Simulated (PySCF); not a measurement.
# Timings for C10H16BCl2P2: KT3 and PBE0

C10H16BCl2P2 (SMILES C[P+]1(C)c2ccccc2[P+](C)(C)[B-]1(Cl)Cl) has 31 atoms, and is taken here with a charge of +1 and with spin multiplicity 1. An NMR calculation at the PBE0/pcSseg-2 level (792 basis functions) finished in 2.0 min in PySCF, on 2 threads of an Arm Neoverse V2. Every run below took under five minutes.

Neighbour distances include: B–Cl 1.82 Å, C–P 1.81 Å, B–P 1.99 Å, C–C 1.39 to 1.41 Å. NMR calculations, run with PySCF 2.14.0 (with in-house routines). Settings: pcSseg-2 (792 functions); density fitting. Each run used 2 threads of an Arm Neoverse V2.
- KT3: 60 s; mean C shielding 97.1 ppm, mean H shielding 27.99 ppm, HOMO–LUMO gap 4.08 eV
- PBE0: 2.0 min; mean C shielding 92.9 ppm, mean H shielding 27.81 ppm, HOMO–LUMO gap 5.99 eV

No ratio is drawn from the two times, since the runs differ in settings.

Each time is the wall time of a single run on a host shared with other jobs, which makes it rough. Results belong to these settings; their convergence is not shown here.
